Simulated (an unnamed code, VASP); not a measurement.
# CsLuF4: PBEsol and r²SCAN

The system is a crystal of composition CsLuF4. A relaxation of cell and atoms at the r²SCAN+rVV10 level (6 atoms, 6×6×4 k mesh) needed 1.7 min in the unnamed code, on 2 threads of an Arm Neoverse V2.

Starting cell: 6 atoms, space group P2/m, edges of 6.061, 3.540 and 8.777 Å, angles of 90°, 134.7° and 90°, 22.29 Å³ per atom. Relaxation of cell and atoms, computed with the unnamed code. Settings: plane waves to 500 eV with PAW; a 6×6×4 k mesh; no spin polarisation. r²SCAN+rVV10 took 1.7 min on 2 threads of an Arm Neoverse V2. Result: relaxed volume 22.06 Å³/atom, gap 5.77 eV.

The cell is the same as at the start above. Single point with forces, stress and fields on a grid, run with VASP 6.6.1. Settings: plane waves to 600 eV with PAW (Cs_sv, F, Lu); a 4×6×4 k mesh; no spin polarisation; PBEsol. Result: gap 5.31 eV, pressure 0.3 GPa, largest force 0.105 eV/Å.

The r²SCAN+rVV10 run was launched with `dft run input.yaml --threads 2 --pin off --max-ram 2211MiB --backend cpu --events-out ev --progress --plain --runs-dir out`.

Each time is the wall time of a single run on a host shared with other jobs, which makes it rough. The times of the unnamed code are those of a development build of December 2026. Gaps are read on the k mesh, which can miss the band edges. The results hold for the settings shown, and need not be converged.
